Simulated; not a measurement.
# How long does CCSD(T) take for BH2S?

BH2S has 4 atoms, and is taken here with a charge of +1 and with spin multiplicity 3, which need not be its ground state. A run at the CCSD(T)/def2-QZVPP level (187 basis functions) needed 14 s, on 4 threads of an Arm Neoverse V1. Every run below took under a minute.

Neighbour distances: B–S 1.88 Å, B–H 1.20 Å. Single points, computed with an electronic-structure code. Settings: unrestricted.

| Method | Basis | Energy (hartree) | Correlation energy (hartree) | Wall time | Hardware | Notes |
| --- | --- | --- | --- | --- | --- | --- |
| BLYP | def2-QZVPP (187 functions) | −423.85002 | – | 9.0 s | 1 thread, Arm Neoverse V1 |  |
| PBE | def2-QZVPP (187 functions) | −423.63747 | – | 7.5 s | 1 thread, Arm Neoverse V1 |  |
| B97M-V | def2-QZVPP (187 functions) | −423.76044 | – | 14 s | 1 thread, Arm Neoverse V1 |  |
| r²SCAN | def2-QZVPP (187 functions) | −423.80911 | – | 8.0 s | 1 thread, Arm Neoverse V1 |  |
| HF | def2-QZVPP (187 functions) | −423.06242 | – | 3.0 s | 1 thread, Arm Neoverse V1 |  |
| B3LYP | def2-QZVPP (187 functions) | −423.88260 | – | 6.0 s | 1 thread, Arm Neoverse V1 |  |
| PBE0 | def2-QZVPP (187 functions) | −423.67712 | – | 5.5 s | 1 thread, Arm Neoverse V1 |  |
| ωB97M-V | def2-QZVPP (187 functions) | −423.81133 | – | 16 s | 1 thread, Arm Neoverse V1 |  |
| B2PLYP | def2-QZVPP (187 functions) | −423.70730 | – | 9.0 s | 1 thread, Arm Neoverse V1 | 6 frozen orbitals |
| CCSD(T) | def2-TZVPP (101 functions) | −423.30063 | −0.25048 | 9.0 s | 1 × NVIDIA H100 + 2 threads, AMD EPYC 7R13 (Zen 3) | 6 frozen orbitals |
| CCSD(T) | def2-QZVPP (187 functions) | −423.32708 | −0.26465 | 14 s | 4 threads, Arm Neoverse V1 | 6 frozen orbitals |

No ratio to PBE/def2-QZVPP is drawn for the higher levels, because of different hardware or settings or searches for a lower state.

The CCSD(T)/def2-QZVPP run was launched with `dft run in.yaml --threads 4 --pin off --events-out ev --progress --plain --max-ram 9574MiB`.

Times are wall-clock times, each measured once on a host shared with other jobs, which makes it rough. Other jobs may have used the GPU too. The program was a development build of December 2026, and later builds may differ in speed. Unless noted, its times include a search for a lower state from other starts. The results hold for the settings shown, and need not be converged.
